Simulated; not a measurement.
# The cost of calculations on CH4SeSi2

CH4SeSi2 (SMILES C1[SiH]=[SiH][Se]1) has 8 atoms, and is taken here as neutral and with spin multiplicity 1. A run at the r²SCAN-D4/def2-SVP level (102 basis functions) finished in 2.9 s, on 1 thread of an Intel Xeon Platinum 8375C (Ice Lake). Every run below took under ten seconds.

Neighbour distances include: Si–Se 2.27 Å, C–Se 1.97 Å, Si–Si 2.32 Å, Si–C 1.96 Å. Single points, computed with an electronic-structure code. Each run used 1 thread of an Intel Xeon Platinum 8375C (Ice Lake).
- r²SCAN-D4 (def2-SVP, 102 functions; no search from other starts): 2.9 s; energy −3020.40895 hartree
- HF (STO-3G, 45 functions): 0.59 s; energy −2984.41762 hartree

No ratio is drawn from the two times, since the runs differ in settings.

The r²SCAN-D4/def2-SVP run was launched with `dft run input.yaml --threads 1 --pin off --max-ram 2610MiB --events-out events.jsonl --progress --plain --runs-dir runs`.

Times are wall-clock times, each measured once on a host shared with other jobs, which makes it rough. The program was a development build of December 2026, and later builds may differ in speed. Unless noted, its times include a search for a lower state from other starts. The results hold for the settings shown, and need not be converged.
